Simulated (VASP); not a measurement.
# AmN at 2 levels of theory: results, times and hardware

The system is a crystal of composition AmN. A run at the HSE06 level (2 atoms, 6×6×6 k mesh) needed 25 min in VASP, with 4 MPI ranks on an Intel Xeon 6975P-C (Granite Rapids).

Cell: 2 atoms, space group F-43m, edges of 3.806 Å, angles of 60°, 19.49 Å³ per atom. Single points with populations, computed with VASP 6.6.1. Settings: a 6×6×6 k mesh; spin-polarised.

| Method | Basis | Gap (eV) | Pressure (GPa) | Net moment (μB) | Wall time | Hardware | Notes |
| --- | --- | --- | --- | --- | --- | --- | --- |
| PBE+U | PAW (Am, N), 600 eV | none | 0.1 | 6.00 | 29 s | 1 MPI rank, Intel Xeon 6975P-C (Granite Rapids) | U = 4 eV on Am |
| HSE06 | PAW (Am, N), 520 eV | none | −5.0 | 6.00 | 25 min | 4 MPI ranks, Intel Xeon 6975P-C (Granite Rapids) |  |

No ratio is drawn from the two times, since the runs differ in hardware and settings. The time of HSE06 includes a first step with PBE, which took 9.8 s.

Each step of the HSE06 run was launched with `mpirun -np 4 vasp_std > vasp.out`.

Times are wall-clock times, each measured once on a host shared with other jobs, which makes it rough. Some runs may not have reached the lowest state. Results belong to these settings; their convergence is not shown here.
